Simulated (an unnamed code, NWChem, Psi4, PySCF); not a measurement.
# What PBE and CCSD(T) cost for ZnHSF

ZnHSF has 4 atoms, and is taken here as neutral and with spin multiplicity 1. A run at the CCSD(T)/def2-QZVPP level (257 basis functions) took 6.5 s in the unnamed code, on one NVIDIA H100 GPU and 4 threads of an AMD EPYC 7R13 (Zen 3).

Neighbour distances: Zn–S 2.14 Å, Zn–F 1.75 Å, S–H 1.35 Å. The geometry need not be a minimum. Single points, run with the unnamed code.

| Method | Basis | Energy (hartree) | Correlation energy (hartree) | HOMO–LUMO gap (eV) | Wall time | Hardware | Notes |
| --- | --- | --- | --- | --- | --- | --- | --- |
| LDA | def2-TZVPP (151 functions) | −2273.25694 | – | – | 0.55 s | 4 threads, AMD EPYC 7R13 (Zen 3) |  |
| PBE-D4 | def2-TZVPP (151 functions) | −2277.62850 | – | – | 0.71 s | 4 threads, AMD EPYC 7R13 (Zen 3) |  |
| B97M-V | def2-TZVPP (151 functions) | −2277.66272 | – | – | 2.1 s | 4 threads, AMD EPYC 7R13 (Zen 3) |  |
| r²SCAN-D4 | def2-TZVPP (151 functions) | −2278.07741 | – | – | 1.5 s | 4 threads, AMD EPYC 7R13 (Zen 3) |  |
| B3LYP-D4 | def2-TZVPP (151 functions) | −2278.23084 | – | – | 1.3 s | 4 threads, AMD EPYC 7R13 (Zen 3) |  |
| PBE0-D4 | def2-TZVPP (151 functions) | −2277.67600 | – | 6.44 | 1.0 s | 4 threads, AMD EPYC 7R13 (Zen 3) |  |
| ωB97M-V | def2-TZVPP (151 functions) | −2278.01458 | – | – | 2.5 s | 4 threads, AMD EPYC 7R13 (Zen 3) |  |
| B2PLYP | def2-TZVPP (151 functions) | −2277.70067 | – | – | 2.0 s | 4 threads, AMD EPYC 7R13 (Zen 3) | 15 frozen orbitals |
| RPA@PBE | def2-TZVPP (151 functions) | −2276.71666 | −1.30323 | – | 1.9 s | 4 threads, AMD EPYC 7R13 (Zen 3) | 15 frozen orbitals |
| CCSD(T) | def2-TZVPP (151 functions) | −2276.41262 | −0.93117 | – | 12 s | 4 threads, AMD EPYC 7R13 (Zen 3) | 15 frozen orbitals |
| CCSD(T) | def2-QZVPP (257 functions) | −2276.54998 | −1.00844 | – | 6.5 s | 1 × NVIDIA H100 + 4 threads, AMD EPYC 7R13 (Zen 3) | 15 frozen orbitals |

No ratio to PBE-D4/def2-TZVPP is drawn for the higher levels, because of different hardware or settings or a very short run.

Neighbour distances: Zn–S 2.14 Å, Zn–F 1.75 Å, S–H 1.35 Å. Single points, computed with PySCF 2.14.0.

| Method | Basis | Energy (hartree) | HOMO–LUMO gap (eV) | Notes |
| --- | --- | --- | --- | --- |
| B2PLYP | cc-pVTZ (146 functions) | −2277.85909 | – | 11 frozen orbitals |
| G₀W₀@BP86 | def2-TZVPD (146 functions) | – | 9.99 |  |

The GW gap is that between quasiparticle levels.

The geometry is the same as just above. Single points, run with Psi4 1.11.

| Method | Basis | Energy (hartree) | Correlation energy (hartree) | HOMO–LUMO gap (eV) | Dipole (D) | Notes |
| --- | --- | --- | --- | --- | --- | --- |
| BLYP | 6-31G* (68 functions) | −2277.79417 | – | 4.16 | 1.19 | also forces |
| B3LYP | 6-31G* (75 functions) | −2277.81038 | – | 5.85 | 1.17 | Cartesian functions |
| MP2 | aug-pcseg-2 (200 functions) | −2290.67965 | −0.88366 | – | – | 15 frozen orbitals; sfX2C; density fitting; density fitting for correlation |
| CCSD(T) | def2-SVPD (92 functions) | −2275.72570 | −0.73116 | – | – | 11 frozen orbitals |

No ratio to BLYP/6-31G* is drawn for B3LYP/6-31G*, MP2/aug-pcseg-2 or CCSD(T)/def2-SVPD, since the runs differ in hardware or settings.

The geometry is the same as just above. Single points, computed with NWChem 7.3.0.

| Method | Basis | Energy (hartree) | HOMO–LUMO gap (eV) | Dipole (D) | Notes |
| --- | --- | --- | --- | --- | --- |
| BP86 | pcseg-2 (134 functions) | −2278.51556 | – | 1.61 |  |
| r²SCAN-D3(BJ) | def2-SVPD | −2277.58173 | – | – |  |
| B3LYP | 6-31G* (75 functions) | −2277.81038 | 5.85 | 1.17 | Cartesian functions; also forces |

No ratio to BP86/pcseg-2 is drawn for r²SCAN-D3(BJ)/def2-SVPD or B3LYP/6-31G*, since the runs differ in hardware or settings.

The CCSD(T)/def2-QZVPP run was launched with `dft run in.yaml --threads 4 --pin off --events-out ev --progress --plain --max-ram 46080MiB --backend cuda --devices 0, --max-vram 37GiB`.

Times are wall-clock times, each measured once on a host shared with other jobs, which makes it rough. Other jobs may have used the GPU too. The unnamed code was a development build of December 2026, and later builds may differ in speed. Unless noted, its times include a search for a lower state from other starts. Results belong to these settings; their convergence is not shown here.
